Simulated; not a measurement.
# Timings for RbCaF3: PBE and r²SCAN

The system is a crystal of composition RbCaF3. A relaxation of cell and atoms at the r²SCAN level (5 atoms, 6×6×6 k mesh) finished in 44 s, on 1 thread of an Arm Neoverse N1. Every run below took under a minute.

Starting cell: 5 atoms, space group Pm-3m, edges of 4.454 Å, angles of 90°, 17.68 Å³ per atom. Relaxations of cell and atoms, computed with an electronic-structure code. Settings: a 6×6×6 k mesh; no spin polarisation.

| Method | Basis | Relaxed volume (Å³/atom) | Gap (eV) | Wall time | Hardware |
| --- | --- | --- | --- | --- | --- |
| PBE | PAW, 420 eV | 18.38 | 6.41 | 16 s | 1 thread, Arm Neoverse V1 |
| r²SCAN | PAW, 500 eV | 17.63 | 7.44 | 44 s | 1 thread, Arm Neoverse N1 |

No cost ratio is given, since the runs differ in hardware and settings.

The r²SCAN run was launched with `dft run input.yaml --threads 1 --pin off --max-ram 2560MiB --backend cpu --events-out ev --progress --plain --runs-dir out`.

Times are wall-clock times, each measured once on a host shared with other jobs, which makes it rough. The times of the program are those of a development build of December 2026. Gaps are read on the k mesh, which can miss the band edges. The results hold for the settings shown, and need not be converged.
